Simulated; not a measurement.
# The cost of calculations on SnSi2H3F

SnSi2H3F (SMILES [F][Sn]#[Si][SiH3]) has 7 atoms, and is taken here as neutral and with spin multiplicity 1. A run at the r²SCAN-D4/def2-SVP level (91 basis functions) finished in 1.3 s, on 1 thread of an Intel Xeon 6975P-C (Granite Rapids). Every run below took under ten seconds.

Neighbour distances: Sn–Si 2.47 Å, Sn–F 2.08 Å, Si–Si 2.32 Å, Si–H 1.47 to 1.48 Å. Single points, run with an electronic-structure code. Each one ran with 1 thread of an Intel Xeon 6975P-C (Granite Rapids).

| Method | Basis | Energy (hartree) | HOMO–LUMO gap (eV) | Wall time | Notes |
| --- | --- | --- | --- | --- | --- |
| r²SCAN-D4 | def2-SVP (91 functions) | −894.59546 | 0.46 | 1.3 s | no search from other starts; core potential |
| HF | STO-3G (53 functions) | −6634.12901 | – | 0.99 s |  |

No ratio is drawn from the two times, since the runs differ in settings.

The r²SCAN-D4/def2-SVP run was launched with `dft run input.yaml --threads 1 --pin off --max-ram 2610MiB --events-out events.jsonl --progress --plain --runs-dir runs`.

Each time is the wall time of a single run on a shared host, where other jobs can slow it. The program was a development build of December 2026, and later builds may differ in speed. Unless noted, its times include a search for a lower state from other starts. Results belong to these settings; their convergence is not shown here.
